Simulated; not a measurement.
# ScSi47C48 at 3 levels of theory: results, times and hardware

The system is a supercell of composition ScSi47C48 with a charge of +1 per cell. A run at the HSE06 level (96 atoms, 1×1×1 shifted k mesh) finished in 53 s, on one NVIDIA H100 GPU and 4 threads of an AMD EPYC 7R13 (Zen 3), building on an earlier run. Every run below took under a minute.

Cell: 96 atoms, edges of 10.718, 10.718 and 10.129 Å, angles of 90°, 90° and 120°, 10.50 Å³ per atom. Single points with forces, computed with an electronic-structure code. Settings: a 1×1×1 shifted k mesh; spin-polarised; total moment held. Each one ran with one NVIDIA H100 GPU and 4 threads of an AMD EPYC 7R13 (Zen 3).

| Method | Basis | Gap (eV) | Largest force (eV/Å) | Net moment (μB) | Wall time | Notes |
| --- | --- | --- | --- | --- | --- | --- |
| PBE | PAW (an earlier set), 420 eV | 0.15 | 0.008 | 2.00 | 8.6 s | started from an earlier run |
| r²SCAN | PAW (an earlier set), 500 eV | 0.24 | 0.210 | 2.00 | 13 s |  |
| HSE06 | PAW (an earlier set), 420 eV | – | 0.524 | – | 53 s | started from an earlier run; also populations, field gradients and analysis of states |

No ratio to PBE is drawn for r²SCAN or HSE06, since the runs differ in settings. At one k point in this cell, the results of HSE06 may be off.

Times are wall-clock times, each measured once on a host shared with other jobs, which makes it rough. Other jobs may have used the GPU too. The times of the program are those of a development build of December 2026. With spin, its times can include a search for a lower state. Gaps lie between the cell's highest filled and lowest empty level on the k mesh. The results hold for the settings shown, and need not be converged.
